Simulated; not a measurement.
# Na2Br3 at 8 levels of theory: results, times and hardware

Na2Br3 has 5 atoms, and is taken here as neutral and with spin multiplicity 2. A run at the CCSD(T)/def2-SVP level (126 basis functions) finished in 48 s, on 4 threads of an Intel Xeon Platinum 8488C (Sapphire Rapids), building on an earlier run. Every run below took under a minute.

Neighbour distances: Br–Br 2.91 Å, Na–Br 2.68 to 2.90 Å, Na–Na 3.25 Å. Single points, run with an electronic-structure code. Settings: unrestricted; no search from other starts; started from an earlier run. Hardware for each run: 4 threads of an Intel Xeon Platinum 8488C (Sapphire Rapids).

| Method | Basis | Energy (hartree) | Correlation energy (hartree) | Dipole (D) | Wall time | Notes |
| --- | --- | --- | --- | --- | --- | --- |
| PBE-D4 | def2-TZVP (208 functions) | −8045.87613 | – | 1.00 | 4.3 s | also forces |
| revPBE-D4 | def2-TZVP (208 functions) | −8046.52455 | – | – | 3.3 s |  |
| r²SCAN-D4 | def2-TZVP (208 functions) | −8047.16863 | – | – | 7.5 s |  |
| LC-ωPBE | def2-TZVP (208 functions) | −8046.06261 | – | – | 6.0 s |  |
| PBE0-D4 | def2-TZVP (208 functions) | −8046.17366 | – | – | 8.5 s |  |
| r²SCANh-D4 | def2-TZVP (208 functions) | −8047.16119 | – | – | 11 s |  |
| MP2 | def2-TZVP (208 functions) | −8042.34735 | −1.16950 | – | 11 s | 29 frozen orbitals |
| CCSD(T) | def2-SVP (126 functions) | −8040.84984 | −0.72744 | – | 48 s | 29 frozen orbitals |

No ratio to PBE-D4/def2-TZVP is drawn for the higher levels, since the runs differ in settings.

The CCSD(T)/def2-SVP run was launched with `dft run in.yaml --threads 4 --pin off --events-out ev --progress --plain --max-ram 4787MiB`.

Each time is the wall time of a single run on a host shared with other jobs, which makes it rough. The times of the program are those of a development build of December 2026. The results hold for the settings shown, and need not be converged.
